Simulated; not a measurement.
# How long does PBE0 take for C40H36N6Si2?

C40H36N6Si2 has 84 atoms, and is taken here with a charge of +1 and with spin multiplicity 2. A run at the PBE0-D4/def2-SVP level (860 basis functions) finished in 22 s, on one NVIDIA H100 GPU and 4 threads of an AMD EPYC 7R13 (Zen 3). Every run below took under a minute.

Neighbour distances: Si–C 1.85 to 1.88 Å, C–N 1.32 to 1.35 Å, C–C 1.23 to 1.48 Å, C–H 1.09 to 1.10 Å. Single points, computed with an electronic-structure code. Settings: def2-SVP (860 functions); unrestricted; no search from other starts; density fitting. Hardware for each run: one NVIDIA H100 GPU and 4 threads of an AMD EPYC 7R13 (Zen 3).
- PBE-D4 (started from an earlier run): 19 s; energy −2449.14574 hartree
- PBE0-D4: 22 s; energy −2449.32541 hartree

No ratio is drawn from the two times, since the runs differ in settings.

The PBE0-D4 run was launched with `dft run in.yaml --threads 4 --pin off --events-out ev --progress --plain --max-ram 66560MiB --backend cuda --devices 0, --max-vram 37GiB`.

Each time is the wall time of a single run on a host shared with other jobs, which makes it rough. Other jobs may have used the GPU too. The program was a development build of December 2026, and later builds may differ in speed. Results belong to these settings; their convergence is not shown here.
